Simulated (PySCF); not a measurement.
# AuP2H6: results and run times by method

AuP2H6 has 9 atoms, and is taken here with a charge of +1 and with spin multiplicity 1. A run at the TPSSh level (98 basis functions) took 5.9 s in PySCF, on 2 threads of an Arm Neoverse V2, building on an earlier run. Every run below took under ten seconds.

Neighbour distances: Au–P 2.35 Å, P–H 1.41 Å. Single points with forces, computed with PySCF 2.14.0. Settings: Au def2-SVP with ECP60, P def2-SVP, H def2-SVP (98 functions); density fitting; started from an earlier run. Each run used 2 threads of an Arm Neoverse V2.

| Method | Energy (hartree) | HOMO–LUMO gap (eV) | Wall time |
| --- | --- | --- | --- |
| BP86 | −821.85429 | 5.85 | 3.9 s |
| revPBE | −821.59029 | 5.76 | 3.9 s |
| r²SCAN | −821.64206 | 6.27 | 5.8 s |
| TPSSh | −821.64608 | 6.70 | 5.9 s |

No ratio to BP86 is drawn for r²SCAN or TPSSh, because of a start from an earlier run.

The TPSSh run was launched with `OMP_NUM_THREADS=2 python run.py`.

Times are wall-clock times, each measured once on a host shared with other jobs, which makes it rough. Results belong to these settings; their convergence is not shown here.
